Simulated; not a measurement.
# The cost of calculations on AlSiPH6

AlSiPH6 (SMILES [SiH3][AlH][PH2]) has 9 atoms, and is taken here as neutral and with spin multiplicity 1. A run at the CCSD(T)/def2-TZVPP level (210 basis functions) finished in 43 s, on 2 threads of an Arm Neoverse V1. Every run below took under a minute.

Neighbour distances include: Al–P 2.32 Å, Al–Si 2.45 Å, P–H 1.42 Å, Si–H 1.49 Å. Single points, computed with an electronic-structure code. Hardware for each run: 2 threads of an Arm Neoverse V1.

| Method | Basis | Energy (hartree) | Correlation energy (hartree) | HOMO–LUMO gap (eV) | Dipole (D) | Wall time | Notes |
| --- | --- | --- | --- | --- | --- | --- | --- |
| LDA | def2-TZVPP (210 functions) | −873.36133 | – | 3.30 | – | 1.4 s |  |
| revPBE-D4 | def2-TZVPP (210 functions) | −876.73869 | – | 3.44 | – | 2.4 s |  |
| B97M-V | def2-TZVPP (210 functions) | −876.68227 | – | 3.75 | – | 12 s |  |
| r²SCAN-D4 | def2-TZVPP (210 functions) | −876.81445 | – | 3.82 | 0.61 | 6.0 s | also forces |
| HSE06-D4 | def2-TZVPP (210 functions) | −876.51141 | – | 4.37 | – | 3.8 s |  |
| PBE0-D4 | def2-TZVPP (210 functions) | −876.53219 | – | 5.12 | – | 3.5 s |  |
| r²SCANh-D4 | def2-TZVPP (210 functions) | −876.80947 | – | 4.44 | – | 6.0 s |  |
| B2PLYP | def2-TZVPP (210 functions) | −876.52554 | – | – | – | 6.0 s | 15 frozen orbitals |
| MP2 | def2-QZVPP (390 functions) | −875.52347 | −0.39370 | – | – | 19 s | 15 frozen orbitals |
| RPA@PBE | def2-TZVPP (210 functions) | −875.79294 | −0.73620 | – | – | 4.6 s | 15 frozen orbitals |
| CCSD(T) | def2-TZVPP (210 functions) | −875.54750 | −0.44346 | – | – | 43 s | 15 frozen orbitals |

At the same numerical settings on the same kind of machine, B2PLYP/def2-TZVPP took about 4.2 times as long as LDA/def2-TZVPP, RPA@PBE/def2-TZVPP about 3.2 times and CCSD(T)/def2-TZVPP about 30 times. No ratio to LDA/def2-TZVPP is drawn for r²SCAN-D4/def2-TZVPP or MP2/def2-QZVPP, since the runs differ in settings.

The CCSD(T)/def2-TZVPP run was launched with `dft run in.yaml --threads 2 --pin off --events-out ev --progress --plain --max-ram 4352MiB`.

Times are wall-clock times, each measured once on a host shared with other jobs, which makes it rough. The times of the program are those of a development build of December 2026. Unless noted, its times include a search for a lower state from other starts. Results belong to these settings; their convergence is not shown here.
